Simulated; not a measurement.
# C4H3NO2S: results and run times by method

C4H3NO2S (SMILES c1nc2c(o1)SCO2) has 11 atoms, and is taken here as neutral and with spin multiplicity 1. A run at the r²SCAN-D4/def2-SVP level (131 basis functions) took 1.9 s, on 4 threads of an Arm Neoverse V1. Every run below took under ten seconds.

Neighbour distances include: C–S 1.74 to 1.87 Å, C–O 1.34 to 1.41 Å, C–N 1.30 to 1.35 Å, C–C 1.37 Å. Single points, run with an electronic-structure code. Each one ran with 4 threads of an Arm Neoverse V1.

| Method | Basis | Energy (hartree) | Wall time | Notes |
| --- | --- | --- | --- | --- |
| r²SCAN-D4 | def2-SVP (131 functions) | −756.94718 | 1.9 s | no search from other starts |
| HF | STO-3G (47 functions) | −745.94000 | 0.18 s |  |

No ratio is drawn from the two times, since the runs differ in settings.

The r²SCAN-D4/def2-SVP run was launched with `dft run input.yaml --threads 4 --pin off --max-ram 7830MiB --events-out events.jsonl --progress --plain --runs-dir runs`.

Times are wall-clock times, each measured once on a host shared with other jobs, which makes it rough. The times of the program are those of a development build of December 2026. Unless noted, its times include a search for a lower state from other starts. Results belong to these settings; their convergence is not shown here.
